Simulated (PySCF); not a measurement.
# C2H7GeNOSi at 2 levels of theory: results, times and hardware

C2H7GeNOSi (SMILES [CH3][GeH]([C]#N)[O][SiH3]) has 13 atoms, and is taken here as neutral and with spin multiplicity 1. An NMR calculation at the HSE06/pcSseg-1 level (168 basis functions) took 43 s in PySCF, on 1 thread of an Arm Neoverse V1. Every run below took under a minute.

Neighbour distances include: Ge–O 1.73 Å, Ge–C 1.94 to 1.97 Å, Si–O 1.63 Å, C–N 1.14 Å. NMR calculations with field gradients, run with PySCF 2.14.0 (with in-house routines). Settings: pcSseg-1 (168 functions); density fitting. Each run used 1 thread of an Arm Neoverse V1.
- HSE06 (continuum solvent, dichloromethane): 43 s; mean C shielding 119.7 ppm, mean H shielding 28.24 ppm, HOMO–LUMO gap 7.09 eV
- PBE0 (also fields on a grid): 30 s; mean C shielding 123.3 ppm, mean H shielding 28.34 ppm, HOMO–LUMO gap 8.03 eV

No cost ratio is given, since the runs differ in settings.

Each time is the wall time of a single run on a host shared with other jobs, which makes it rough. Results belong to these settings; their convergence is not shown here.
